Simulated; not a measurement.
The cost of calculations on BNH6ClF

BNH6ClF has 10 atoms, and is taken here as neutral and with spin multiplicity 1. A run at the CCSD(T)/def2-TZVPP level (219 basis functions) needed 89 s, on 4 threads of an Arm Neoverse V1. Every run below took under five minutes.

Neighbour distances include: B–N 1.49 Å, Cl–H 1.36 Å, F–H 1.06 Å, N–H 1.01 Å. No bond of normal length joins BNH4, HCl and HF, which come within 1.40 Å. The geometry comes from a search for a transition state. Single points, run with an electronic-structure code. Each one ran with 4 threads of an Arm Neoverse V1.

Method     Basis                       Energy (hartree)  Correlation energy (hartree)  HOMO–LUMO gap (eV)  Wall time  Notes
BLYP-D4    def2-TZVPP (219 functions)  −643.34424        –                             –                   1.6 s
PBE-D4     def2-TZVPP (219 functions)  −642.99094        –                             –                   1.6 s
B97M-V     def2-TZVPP (219 functions)  −643.21982        –                             –                   7.0 s
r²SCAN-D4  def2-TZVPP (219 functions)  −643.26310        –                             –                   3.1 s
HF         STO-3G (30 functions)       −634.18705        –                             –                   0.10 s
B3LYP-D4   def2-TZVPP (219 functions)  −643.42147        –                             –                   1.9 s
PBE0-D4    def2-TZVPP (219 functions)  −643.03666        –                             8.76                2.1 s
ωB97M-V    def2-TZVPP (219 functions)  −643.28057        –                             –                   6.0 s
PBE-QIDH   def2-TZVPP (219 functions)  −642.92707        –                             –                   4.5 s      8 frozen orbitals
MP2        def2-QZVPP (421 functions)  −642.58843        −0.90104                      –                   29 s       8 frozen orbitals
RPA@PBE    def2-TZVPP (219 functions)  −642.96308        −1.34722                      –                   4.0 s      8 frozen orbitals
CCSD(T)    def2-TZVPP (219 functions)  −642.56721        −0.90096                      –                   89 s       8 frozen orbitals

On like hardware and at like settings, PBE-QIDH/def2-TZVPP took about 2.9 times as long as PBE-D4/def2-TZVPP, RPA@PBE/def2-TZVPP about 2.6 times and CCSD(T)/def2-TZVPP about 57 times. No ratio to PBE-D4/def2-TZVPP is drawn for MP2/def2-QZVPP, since the runs differ in settings.

The CCSD(T)/def2-TZVPP run was launched with:
    dft run in.yaml --threads 4 --pin off --events-out ev --progress --plain --max-ram 9574MiB

Each time is the wall time of a single run on a host shared with other jobs, which makes it rough. The times of the program are those of a development build of December 2026. Unless noted, its times include a search for a lower state from other starts. The results hold for the settings shown, and need not be converged.
